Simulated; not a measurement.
# What PBE and CCSD(T) cost for BNH3F3

BNH3F3 has 8 atoms, and is taken here as neutral and with spin multiplicity 1. A run at the CCSD(T)/def2-TZVPP level (197 basis functions) took 71 s, on 4 threads of an Arm Neoverse V1. Every run below took under five minutes.

Neighbour distances: B–F 1.37 Å, B–N 1.67 Å, N–H 1.02 Å. The geometry need not be a minimum. Single points, computed with an electronic-structure code. Each run used 4 threads of an Arm Neoverse V1.

| Method | Basis | Energy (hartree) | Correlation energy (hartree) | HOMO–LUMO gap (eV) | Wall time | Notes |
| --- | --- | --- | --- | --- | --- | --- |
| BLYP-D4 | def2-TZVPP (197 functions) | −381.27687 | – | – | 1.2 s |  |
| PBE-D4 | def2-TZVPP (197 functions) | −380.93346 | – | – | 1.2 s |  |
| B97M-V | def2-TZVPP (197 functions) | −381.21860 | – | – | 4.9 s |  |
| r²SCAN-D4 | def2-TZVPP (197 functions) | −381.15979 | – | – | 2.5 s |  |
| HF | STO-3G (28 functions) | −374.13425 | – | – | 0.10 s |  |
| B3LYP-D4 | def2-TZVPP (197 functions) | −381.33940 | – | – | 1.6 s |  |
| PBE0-D4 | def2-TZVPP (197 functions) | −380.94531 | – | 10.02 | 1.6 s |  |
| ωB97M-V | def2-TZVPP (197 functions) | −381.22270 | – | – | 4.8 s |  |
| B2PLYP | def2-TZVPP (197 functions) | −381.10524 | – | – | 2.9 s | 5 frozen orbitals |
| MP2 | def2-QZVPP (375 functions) | −380.78260 | −1.17436 | – | 10 s | 5 frozen orbitals |
| RPA@PBE | def2-TZVPP (197 functions) | −381.16737 | −1.63162 | – | 2.9 s | 5 frozen orbitals |
| CCSD(T) | def2-TZVPP (197 functions) | −380.71506 | −1.12350 | – | 71 s | 5 frozen orbitals |

On like hardware and at like settings, B2PLYP/def2-TZVPP took about 2.4 times as long as PBE-D4/def2-TZVPP, RPA@PBE/def2-TZVPP about 2.4 times and CCSD(T)/def2-TZVPP about 59 times. No ratio to PBE-D4/def2-TZVPP is drawn for MP2/def2-QZVPP, since the runs differ in settings.

The CCSD(T)/def2-TZVPP run was launched with `dft run in.yaml --threads 4 --pin off --events-out ev --progress --plain --max-ram 9574MiB`.

Each time is the wall time of a single run on a shared host, where other jobs can slow it. The program was a development build of December 2026, and later builds may differ in speed. Unless noted, its times include a search for a lower state from other starts. Results belong to these settings; their convergence is not shown here.
